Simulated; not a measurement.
NaAlH2S: results and run times by method

NaAlH2S has 5 atoms, and is taken here as neutral and with spin multiplicity 1. A run at the CCSD(T)/def2-TZVPP level (144 basis functions) finished in 5.5 s, on 2 threads of an Arm Neoverse V2.

Neighbour distances include: Al–S 2.10 Å, Na–S 2.55 Å, Na–Al 2.92 Å, Al–H 1.58 to 1.65 Å. Single points, run with an electronic-structure code. Settings: def2-TZVPP (144 functions). Hardware for each run: 2 threads of an Arm Neoverse V2.

Method     Energy (hartree)  Correlation energy (hartree)  HOMO–LUMO gap (eV)  Wall time  Notes
PBE-D4     −803.78542        –                             –                   1.5 s
r²SCAN-D4  −804.13062        –                             –                   3.3 s
B3LYP-D4   −804.27520        –                             –                   2.2 s
PBE0-D4    −803.85791        –                             4.65                1.9 s
ωB97M-V    −804.15469        –                             –                   8.0 s
CCSD(T)    −803.04982        −0.48198                      –                   5.5 s      11 frozen orbitals

With matching settings and hardware, r²SCAN-D4 took about 2.2 times as long as PBE-D4, ωB97M-V about 5.3 times and CCSD(T) about 3.7 times.

The CCSD(T) run was launched with:
    dft run in.yaml --threads 2 --pin off --events-out ev --progress --plain --max-ram 4352MiB

Each time is the wall time of a single run on a shared host, where other jobs can slow it. The program was a development build of December 2026, and later builds may differ in speed. Unless noted, its times include a search for a lower state from other starts. Results belong to these settings; their convergence is not shown here.
